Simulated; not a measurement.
How long does CCSD(T) take for C4H13NSi?

C4H13NSi (SMILES CCN([SiH3])CC) has 19 atoms, and is taken here as neutral and with spin multiplicity 1. A run at the CCSD(T)/def2-SVP level (153 basis functions) needed 12 s, on 4 threads of an AMD EPYC 9R45 (Zen 5). Every run below took under a minute.

Neighbour distances include: Si–N 1.72 Å, C–N 1.45 Å, C–C 1.51 to 1.52 Å, Si–H 1.49 to 1.50 Å. Single points, run with an electronic-structure code. Each run used 4 threads of an AMD EPYC 9R45 (Zen 5).

Method     Basis                       Energy (hartree)  Correlation energy (hartree)  HOMO–LUMO gap (eV)  Dipole (D)  Wall time  Notes
BLYP-D4    def2-TZVPP (379 functions)  −504.49118        –                             5.00                –           2.2 s
revPBE-D4  def2-TZVPP (379 functions)  −504.50208        –                             5.07                –           2.1 s
B97M-V     def2-TZVPP (379 functions)  −504.51140        –                             5.55                –           7.5 s
r²SCAN-D4  def2-TZVPP (379 functions)  −504.43114        –                             5.69                1.22        4.1 s      also forces
HSE06-D4   def2-TZVPP (379 functions)  −504.19351        –                             6.35                –           3.5 s
PBE0-D4    def2-TZVPP (379 functions)  −504.21470        –                             7.12                –           3.3 s
ωB97X-V    def2-TZVPP (379 functions)  −504.48653        –                             11.42               –           7.0 s
B2PLYP     def2-TZVPP (379 functions)  −504.26532        –                             –                   –           6.5 s      10 frozen orbitals
MP2        def2-TZVPP (379 functions)  −503.56943        −1.05027                      –                   –           4.4 s      10 frozen orbitals
RPA@PBE    def2-TZVPP (379 functions)  −504.25182        −1.80017                      –                   –           6.0 s      10 frozen orbitals
CCSD(T)    def2-SVP (153 functions)    −503.14780        −0.96641                      –                   –           12 s       10 frozen orbitals

With matching settings and hardware, B2PLYP/def2-TZVPP took about 3.0 times as long as BLYP-D4/def2-TZVPP, MP2/def2-TZVPP about 2.0 times and RPA@PBE/def2-TZVPP about 2.7 times. No ratio to BLYP-D4/def2-TZVPP is drawn for r²SCAN-D4/def2-TZVPP or CCSD(T)/def2-SVP, since the runs differ in settings.

The CCSD(T)/def2-SVP run was launched with:
    dft run in.yaml --threads 4 --pin off --events-out ev --progress --plain --max-ram 11315MiB

Times are wall-clock times, each measured once on a shared host, where other jobs can slow it. The program was a development build of December 2026, and later builds may differ in speed. Unless noted, its times include a search for a lower state from other starts. Results belong to these settings; their convergence is not shown here.
